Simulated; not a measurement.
What r²SCAN and PBE0 cost for CH3AlFO

CH3AlFO (SMILES [CH2+][O][AlH][F]) has 7 atoms, and is taken here with a charge of +1 and with spin multiplicity 3, which need not be its ground state. A run at the PBE0/def2-TZVPD level (187 basis functions) took 27 s, on 1 thread of an AMD EPYC (Zen 3). Every run below took under a minute.

Neighbour distances include: Al–F 1.64 Å, Al–O 1.83 Å, C–O 1.23 Å, Al–H 1.54 Å. Single point, run with an electronic-structure code. Settings: def2-TZVPD (187 functions); unrestricted. PBE0 took 27 s on 1 thread of an AMD EPYC (Zen 3). Result: energy −456.81450 hartree.

Another geometry was used too. Neighbour distances include: Al–F 1.62 Å, Al–O 1.80 Å, C–O 1.22 Å, Al–H 1.48 Å. Single point, run with an electronic-structure code. Settings: def2-SVP (75 functions); unrestricted; no search from other starts. r²SCAN-D4 took 8.1 s on 1 thread of an AMD EPYC (Zen 3). Result: energy −456.67963 hartree.

The PBE0/def2-TZVPD run was launched with:
    dft run input.yaml --threads 1 --pin off --max-ram 2610MiB --events-out events.jsonl --progress --plain --runs-dir runs

Times are wall-clock times, each measured once on a host shared with other jobs, which makes it rough. The program was a development build of December 2026, and later builds may differ in speed. Unless noted, its times include a search for a lower state from other starts. Results belong to these settings; their convergence is not shown here.
